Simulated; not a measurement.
# OsAl2: results and run times by method

The system is a crystal of composition OsAl2. A relaxation of cell and atoms at the r²SCAN+rVV10 level (6 atoms, 6×6×4 k mesh) finished in 23 s, on 2 threads of an Intel Xeon Platinum 8223CL (Skylake/Cascade Lake). Every run below took under five minutes.

Starting cell: 6 atoms, space group P6_3/mmc, edges of 4.311, 4.311 and 5.318 Å, angles of 90°, 90° and 120°, 14.27 Å³ per atom. Relaxation of cell and atoms, run with an electronic-structure code. Further output: fields on a grid. Settings: plane waves to 500 eV with PAW; a 6×6×4 k mesh; no spin polarisation. r²SCAN+rVV10 took 23 s on 2 threads of an Intel Xeon Platinum 8223CL (Skylake/Cascade Lake). Result: relaxed volume 14.20 Å³/atom, no gap.

Starting cell: 6 atoms, space group P1, edges of 4.317, 4.340 and 5.374 Å, angles of 89.5°, 90.3° and 119.3°, 14.63 Å³ per atom. Relaxation of cell and atoms, computed with an electronic-structure code. Settings: plane waves to 420 eV with PAW; a 6×6×4 k mesh; no spin polarisation. PBEsol took 1.7 min on 2 threads of an Intel Xeon Platinum 8223CL (Skylake/Cascade Lake). Result: relaxed volume 13.97 Å³/atom, no gap.

The r²SCAN+rVV10 run was launched with `dft run input.yaml --threads 2 --pin off --max-ram 2211MiB --backend cpu --events-out ev --progress --plain --runs-dir out`.

Times are wall-clock times, each measured once on a host shared with other jobs, which makes it rough. The program was a development build of December 2026, and later builds may differ in speed. The results hold for the settings shown, and need not be converged.
